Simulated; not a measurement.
# Ag2InGaTe4 at 4 levels of theory: results, times and hardware

The system is a crystal of composition Ag2InGaTe4. A run at the HSE06 level (8 atoms, 4×4×4 k mesh) needed 6.6 min, on 4 threads of an Arm Neoverse V2. Every run below took under ten minutes.

Cell: 8 atoms, space group I-4, edges of 7.736 Å, angles of 130.8°, 130.8° and 72.1°, 32.40 Å³ per atom. Single points with forces, stress and bands on a path, computed with an electronic-structure code. Settings: no spin polarisation. Each one ran with 4 threads of an Arm Neoverse V2.

| Method | Basis | k mesh | Gap (eV) | Pressure (GPa) | Largest force (eV/Å) | Wall time | Notes |
| --- | --- | --- | --- | --- | --- | --- | --- |
| PBE | PAW, 420 eV | 6×6×6 | 0.25 | 1.2 | 0.153 | 37 s |  |
| r²SCAN | PAW, 500 eV | 6×6×6 | 0.66 | 0.0 | 0.004 | 37 s |  |
| HSE06 | PAW, 420 eV | 4×4×4 | 1.08 | 0.1 | 0.100 | 6.6 min |  |
| PBE0 | PAW, 420 eV | 4×4×4 | 1.66 | 0.0 | 0.119 | 7.2 min | also fields on a grid |

No ratio to PBE is drawn for r²SCAN, HSE06 or PBE0, since the runs differ in settings.

Starting cell: 8 atoms, space group I-4, edges of 7.820 Å, angles of 131°, 131° and 71.9°, 33.33 Å³ per atom. Relaxation of cell and atoms, computed with an electronic-structure code. Settings: plane waves to 500 eV with PAW; a 6×6×6 k mesh; no spin polarisation. r²SCAN took 2.1 min on 4 threads of an Arm Neoverse V2. Result: relaxed volume 32.40 Å³/atom, gap 0.66 eV.

The HSE06 run was launched with `dft run input.yaml --threads 4 --pin off --max-ram 5529MiB --backend cpu --events-out ev --progress --plain --runs-dir out`.

Times are wall-clock times, each measured once on a host shared with other jobs, which makes it rough. The program was a development build of December 2026, and later builds may differ in speed. Gaps are read on the k mesh, which can miss the band edges. The results hold for the settings shown, and need not be converged.
